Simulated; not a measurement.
# Timings for CH7OSi2: B97M-V and ωB97X-V

CH7OSi2 has 11 atoms, and is taken here with a charge of −1 and with spin multiplicity 1. A run at the ωB97X-V/ANO-RCC-VTZP level (226 basis functions) finished in 1.8 min, on 4 threads of an Arm Neoverse V2. Every run below took under five minutes.

Neighbour distances include: Si–Si 2.34 Å, Si–O 1.66 Å, Si–C 1.88 Å, Si–H 1.49 Å. Single point, computed with an electronic-structure code. Settings: ANO-RCC-VTZP (226 functions). ωB97X-V took 1.8 min on 4 threads of an Arm Neoverse V2. Result: energy −697.78151 hartree.

Another geometry was used too. Neighbour distances include: Si–Si 2.31 Å, Si–O 1.68 Å, Si–C 1.89 Å, Si–H 1.40 to 1.51 Å. The geometry need not be a minimum. Single point, run with an electronic-structure code. Settings: pcseg-2 (226 functions). B97M-V took 9.0 s on 4 threads of an Arm Neoverse V2. Result: energy −696.42037 hartree.

The ωB97X-V/ANO-RCC-VTZP run was launched with `dft run in.yaml --threads 4 --pin off --events-out ev --progress --plain --max-ram 10444MiB`.

Times are wall-clock times, each measured once on a shared host, where other jobs can slow it. The times of the program are those of a development build of December 2026. Unless noted, its times include a search for a lower state from other starts. The results hold for the settings shown, and need not be converged.
